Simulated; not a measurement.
# CH7FNSi: results and run times by method

CH7FNSi (SMILES C[NH2+][SiH2]F) has 11 atoms, and is taken here with a charge of +1 and with spin multiplicity 1. A run at the CCSD(T)/def2-SVP level (95 basis functions) finished in 11 s, on 2 threads of an Intel Xeon at 2.5 GHz (Skylake/Cascade Lake). Every run below took under a minute.

Neighbour distances include: Si–F 1.60 Å, Si–N 1.89 Å, C–N 1.50 Å, Si–H 1.47 Å. Single points, computed with an electronic-structure code. Hardware for each run: 2 threads of an Intel Xeon at 2.5 GHz (Skylake/Cascade Lake).
- PBE0 (def2-TZVPD, 220 functions; also forces): 13 s; energy −485.98786 hartree, HOMO–LUMO gap 9.85 eV
- MP2 (def2-TZVPP, 233 functions; 8 frozen orbitals): 10 s; energy −485.47433 hartree, correlation energy −0.75865 hartree
- CCSD(T) (def2-SVP, 95 functions; 8 frozen orbitals): 11 s; energy −485.02574 hartree, correlation energy −0.65863 hartree

No ratio to PBE0/def2-TZVPD is drawn for MP2/def2-TZVPP or CCSD(T)/def2-SVP, since the runs differ in settings.

Another geometry was used too. Neighbour distances include: Si–F 1.59 Å, Si–N 1.90 Å, C–N 1.48 Å, Si–H 1.44 Å. Single point, run with an electronic-structure code. Settings: def2-SVP (95 functions); no search from other starts. r²SCAN-D4 took 2.6 s on 2 threads of an Intel Xeon at 2.5 GHz (Skylake/Cascade Lake). Result: energy −485.84897 hartree.

The CCSD(T)/def2-SVP run was launched with `dft run input.yaml --threads 2 --pin off --max-ram 4350MiB --events-out events.jsonl --progress --plain --runs-dir runs`.

Times are wall-clock times, each measured once on a host shared with other jobs, which makes it rough. The times of the program are those of a development build of December 2026. Unless noted, its times include a search for a lower state from other starts. The results hold for the settings shown, and need not be converged.
